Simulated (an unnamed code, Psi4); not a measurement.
# CH3FO at 14 levels of theory: results, times and hardware

CH3FO has 6 atoms, and is taken here with a charge of −1 and with spin multiplicity 2. A run at the CCSD(T)/aug-cc-pVDZ level (96 basis functions) took 1.7 min in the unnamed code, on 1 thread of an Arm Neoverse V2.

Neighbour distances: C–F 1.38 Å, C–O 1.37 Å, O–H 0.96 Å, C–H 1.09 to 1.10 Å. Single points, computed with the unnamed code. Settings: unrestricted.

| Method | Basis | Energy (hartree) | Correlation energy (hartree) | Wall time | Hardware | Notes |
| --- | --- | --- | --- | --- | --- | --- |
| BLYP | STO-3G (18 functions) | −211.39520 | – | 2.3 s | 1 thread, Arm Neoverse V1 |  |
| PBE | STO-3G (18 functions) | −211.25485 | – | 2.4 s | 1 thread, Arm Neoverse V1 |  |
| r²SCAN | STO-3G (18 functions) | −211.41316 | – | 5.7 s | 1 thread, Arm Neoverse V1 |  |
| HF | STO-3G (18 functions) | −210.45921 | – | 0.22 s | 1 thread, Arm Neoverse V1 |  |
| B3LYP | STO-3G (18 functions) | −211.47239 | – | 2.4 s | 1 thread, Arm Neoverse V1 |  |
| HSE06 | STO-3G (18 functions) | −211.28031 | – | 2.9 s | 1 thread, Arm Neoverse V1 |  |
| ωB97M-V | STO-3G (18 functions) | −211.46471 | – | 33 s | 1 thread, Arm Neoverse V1 |  |
| B2PLYP | STO-3G (18 functions) | −211.17280 | – | 3.6 s | 1 thread, Arm Neoverse V1 | 3 frozen orbitals |
| MP2 | STO-3G (18 functions) | −210.53622 | −0.07701 | 0.22 s | 1 thread, Arm Neoverse V1 | 3 frozen orbitals |
| RPA@PBE | STO-3G (18 functions) | −210.67337 | −0.24769 | 4.2 s | 1 thread, Arm Neoverse V1 | 3 frozen orbitals |
| CCSD(T) | aug-cc-pVDZ (96 functions) | −214.50228 | −0.59416 | 1.7 min | 1 thread, Arm Neoverse V2 | 3 frozen orbitals |
| full CI | STO-3G (18 functions) | −210.58527 | – | 1.9 min | 1 thread, Arm Neoverse V1 | 3 frozen orbitals |

No ratio to PBE/STO-3G is drawn for the higher levels, because of different hardware or settings or searches for a lower state.

The geometry is the same as above. Single points, computed with Psi4 1.11. Settings: aug-cc-pVDZ (96 functions); unrestricted. Each one ran with 1 thread of an Intel Xeon Platinum 8488C (Sapphire Rapids).

| Method | Energy (hartree) | Notes |
| --- | --- | --- |
| revPBE | −214.91729 | also forces |
| r²SCAN | −214.87634 |  |
| PBE0 | −214.76156 |  |

No ratio to revPBE is drawn for r²SCAN or PBE0, since the runs differ in settings. The highest filled level lies above zero in at least one run, where the extra charge is then held only by the finite basis.

The CCSD(T)/aug-cc-pVDZ run was launched with `dft run run.yaml --threads 1 --pin off --max-ram 2610MiB --events-out events.jsonl --progress --plain --runs-dir runs`.

Times are wall-clock times, each measured once on a host shared with other jobs, which makes it rough. The unnamed code was a development build of December 2026, and later builds may differ in speed. Unless noted, its times include a search for a lower state from other starts. Results belong to these settings; their convergence is not shown here.
